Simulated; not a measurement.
# What PBE and CCSDT(Q) cost for Ge2N

Ge2N has 3 atoms, and is taken here as neutral and with spin multiplicity 6, which need not be its ground state. A run at the CCSDT(Q)/cc-pVDZ level (68 basis functions) finished in 2.3 min, on 1 thread of an Arm Neoverse V2. Every run below took under five minutes.

Neighbour distances: Ge–Ge 2.36 Å, Ge–N 1.76 Å. Single points, run with an electronic-structure code. Settings: cc-pVDZ (68 functions); unrestricted. Hardware for each run: 1 thread of an Arm Neoverse V2.

| Method | Energy (hartree) | Correlation energy (hartree) | Dipole (D) | Wall time | Notes |
| --- | --- | --- | --- | --- | --- |
| LDA | −4201.64917 | – | – | 13 s |  |
| PBE | −4207.73618 | – | – | 25 s |  |
| r²SCAN | −4208.37874 | – | 0.46 | 65 s | also forces |
| HF | −4204.93797 | – | – | 15 s |  |
| B3LYP | −4208.51327 | – | – | 22 s |  |
| PBE0 | −4207.84483 | – | 0.31 | 24 s | also forces |
| ωB97M-V | −4208.18131 | – | 0.24 | 74 s | also forces |
| PBE-QIDH | −4207.03972 | – | – | 20 s | 29 frozen orbitals |
| RPA@PBE | −4205.30158 | −0.40833 | – | 27 s | 29 frozen orbitals |
| BCCD | −4205.17830 | −0.24033 | – | 73 s | 29 frozen orbitals |
| CCSD(T) | −4205.18678 | −0.24881 | – | 79 s | 29 frozen orbitals; also forces |
| CCSDT(Q) | −4205.18986 | −0.25188 | – | 2.3 min | 29 frozen orbitals |

No ratio to PBE is drawn for the higher levels, because of different settings or searches for a lower state. CCSDT(Q) lies 3.08 millihartree below CCSD(T).

The CCSDT(Q) run was launched with `dft run in.yaml --threads 1 --pin off --events-out ev --progress --plain --max-ram 2393MiB`.

Times are wall-clock times, each measured once on a shared host, where other jobs can slow it. The times of the program are those of a development build of December 2026. Unless noted, its times include a search for a lower state from other starts. The results hold for the settings shown, and need not be converged.
